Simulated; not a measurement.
# In9N9H24 at 2 levels of theory: results, times and hardware

In9N9H24 has 42 atoms, and is taken here with a charge of +1 and with spin multiplicity 2. A run at the PBE0-D4/def2-TZVP level (873 basis functions) finished in 40 s, on one NVIDIA H100 GPU and 2 threads of an AMD EPYC 7R13 (Zen 3). Every run below took under a minute.

Neighbour distances: In–N 2.18 to 2.28 Å, In–H 1.74 Å, N–H 1.03 to 1.04 Å. Single points, computed with an electronic-structure code. Settings: def2-TZVP (873 functions); unrestricted; no search from other starts; density fitting; core potential. Hardware for each run: one NVIDIA H100 GPU and 2 threads of an AMD EPYC 7R13 (Zen 3).
- PBE-D4 (started from an earlier run): 22 s; energy −2218.13263 hartree
- PBE0-D4: 40 s; energy −2218.13106 hartree

No ratio is drawn from the two times, since the runs differ in settings.

The PBE0-D4 run was launched with `dft run in.yaml --threads 2 --pin off --events-out ev --progress --plain --max-ram 32768MiB --backend cuda --devices 0, --max-vram 18GiB`.

Each time is the wall time of a single run on a shared host, where other jobs can slow it. Other jobs may have used the GPU too. The times of the program are those of a development build of December 2026. The results hold for the settings shown, and need not be converged.
